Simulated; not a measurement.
How long does CCSD(T) take for C3H7FSi?

C3H7FSi (SMILES C=C[SiH](C)F) has 12 atoms, and is taken here as neutral and with spin multiplicity 1. A run at the CCSD(T)/def2-TZVPP level (264 basis functions) needed 2.1 min, on 4 threads of an Intel Xeon Platinum 8259CL (Cascade Lake). Every run below took under five minutes.

Neighbour distances include: Si–F 1.61 Å, Si–C 1.85 to 1.86 Å, C–C 1.33 Å, Si–H 1.49 Å. Single points, computed with an electronic-structure code. Hardware for each run: 4 threads of an Intel Xeon Platinum 8259CL (Cascade Lake).

Method     Basis                       Energy (hartree)  Correlation energy (hartree)  HOMO–LUMO gap (eV)  Dipole (D)  Wall time  Notes
LDA        def2-TZVPP (264 functions)  −505.09604        –                             5.36                –           1.8 s
BLYP-D4    def2-TZVPP (264 functions)  −507.96803        –                             5.39                –           2.9 s
B97M-V     def2-TZVPP (264 functions)  −507.92056        –                             5.89                –           8.0 s
r²SCAN-D4  def2-TZVPP (264 functions)  −507.88520        –                             5.86                1.85        6.0 s      also forces
HSE06-D4   def2-TZVPP (264 functions)  −507.64564        –                             6.78                –           4.6 s
LC-ωPBE    def2-TZVPP (264 functions)  −507.80097        –                             12.68               –           3.3 s
PBE0-D4    def2-TZVPP (264 functions)  −507.66426        –                             7.57                –           3.2 s
B2PLYP     def2-TZVPP (264 functions)  −507.74199        –                             –                   –           7.0 s      9 frozen orbitals
MP2        def2-QZVPP (508 functions)  −507.17494        −0.93656                      –                   –           26 s       9 frozen orbitals
RPA@PBE    def2-TZVPP (264 functions)  −507.60108        −1.43830                      –                   –           7.0 s      9 frozen orbitals
CCSD(T)    def2-TZVPP (264 functions)  −507.16869        −0.94983                      –                   –           2.1 min    9 frozen orbitals

At the same numerical settings on the same kind of machine, B2PLYP/def2-TZVPP took about 4.0 times as long as LDA/def2-TZVPP, RPA@PBE/def2-TZVPP about 4.0 times and CCSD(T)/def2-TZVPP about 72 times. No ratio to LDA/def2-TZVPP is drawn for r²SCAN-D4/def2-TZVPP or MP2/def2-QZVPP, since the runs differ in settings.

The CCSD(T)/def2-TZVPP run was launched with:
    dft run in.yaml --threads 4 --pin off --events-out ev --progress --plain --max-ram 10444MiB

Each time is the wall time of a single run on a shared host, where other jobs can slow it. The times of the program are those of a development build of December 2026. Unless noted, its times include a search for a lower state from other starts. Results belong to these settings; their convergence is not shown here.
